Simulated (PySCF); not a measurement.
# Timings for C6H9ClO: HCTH407, PBE0 and more

C6H9ClO (SMILES C#CC(Cl)COCC) has 17 atoms, and is taken here as neutral and with spin multiplicity 1. An NMR calculation at the PBE0/pcSseg-1 level (188 basis functions) needed 23 s in PySCF, on 1 thread of an Intel Xeon 6975P-C (Granite Rapids). Every run below took under a minute.

Neighbour distances: C–Cl 1.80 Å, C–O 1.40 to 1.41 Å, C–C 1.20 to 1.53 Å, C–H 1.05 to 1.10 Å. NMR calculations, computed with PySCF 2.14.0 (with in-house routines). Settings: density fitting. Each run used 1 thread of an Intel Xeon 6975P-C (Granite Rapids).
- HCTH407 (6-31G, 94 functions; also field gradients and a triplet excitation): 21 s; mean C shielding 136.7 ppm, mean H shielding 30.07 ppm, HOMO–LUMO gap 4.85 eV
- OPBE (cc-pVDZ, 161 functions): 26 s; mean C shielding 136.1 ppm, mean H shielding 28.96 ppm, HOMO–LUMO gap 4.78 eV
- PBE0 (pcSseg-1, 188 functions; also field gradients): 23 s; mean C shielding 121.4 ppm, mean H shielding 28.92 ppm, HOMO–LUMO gap 7.43 eV

No ratio to HCTH407/6-31G is drawn for PBE0/pcSseg-1, since the runs differ in settings.

Times are wall-clock times, each measured once on a host shared with other jobs, which makes it rough. The results hold for the settings shown, and need not be converged.
